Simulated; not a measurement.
# How long does PBE-QIDH take for CH4FISi2?

CH4FISi2 has 9 atoms, and is taken here with a charge of +1 and with spin multiplicity 2. A run at the PBE-QIDH/def2-TZVPD level (258 basis functions) took 2.8 min, on 4 threads of an Arm Neoverse V2. Every run below took under five minutes.

Neighbour distances include: Si–I 2.52 Å, Si–Si 2.63 Å, Si–C 1.88 to 1.94 Å, C–F 1.39 Å. Single points, computed with an electronic-structure code. Settings: core potential. Each run used 4 threads of an Arm Neoverse V2.

| Method | Basis | Energy (hartree) | Wall time | Notes |
| --- | --- | --- | --- | --- |
| BHLYP | def2-SVPD (158 functions) | −1016.30165 | 9.0 s | restricted open-shell |
| PBE-QIDH | def2-TZVPD (258 functions) | −1016.06303 | 2.8 min | 16 frozen orbitals; unrestricted; no search from other starts; also forces |

No ratio is drawn from the two times, since the runs differ in settings.

The PBE-QIDH/def2-TZVPD run was launched with `dft run in.yaml --threads 4 --pin off --events-out ev --progress --plain --max-ram 10444MiB`.

Times are wall-clock times, each measured once on a shared host, where other jobs can slow it. The program was a development build of December 2026, and later builds may differ in speed. Unless noted, its times include a search for a lower state from other starts. The results hold for the settings shown, and need not be converged.
